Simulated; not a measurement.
# Ge5Si3O16 at 2 levels of theory: results, times and hardware

The system is a periodic cell of composition Ge5Si3O16. A run at the HSE06 level (72 atoms, 1×1×1 k mesh) finished in 13 s, on one NVIDIA GB200 GPU and 8 threads of an Arm Neoverse V2. Every run below took under a minute.

Cell: 72 atoms, space group P1, edges of 9.942, 9.958 and 11.165 Å, angles of 90°, 90° and 120°, 13.29 Å³ per atom. Single points with forces, populations and analysis of states, computed with an electronic-structure code. Settings: a 1×1×1 k mesh; no spin polarisation. Each run used one NVIDIA GB200 GPU and 8 threads of an Arm Neoverse V2.

| Method | Basis | Gap (eV) | Largest force (eV/Å) | Wall time |
| --- | --- | --- | --- | --- |
| r²SCAN | PAW, 500 eV | 4.64 | 0.283 | 3.2 s |
| HSE06 | PAW, 420 eV | 5.89 | 0.445 | 13 s |

No ratio is drawn from the two times, since the runs differ in settings.

The HSE06 run was launched with `dft run in.yaml --threads 8 --pin off --max-ram 118750MiB --runs-dir r --events-out ev --progress --plain --backend cuda --devices 0, --max-vram 170GiB`.

Times are wall-clock times, each measured once on a shared host, where other jobs can slow it. Other jobs may have used the GPU too. The program was a development build of December 2026, and later builds may differ in speed. Gaps are read on the k mesh, which can miss the band edges. The 1×1×1 mesh is coarse, and a denser one would cost more. The results hold for the settings shown, and need not be converged.
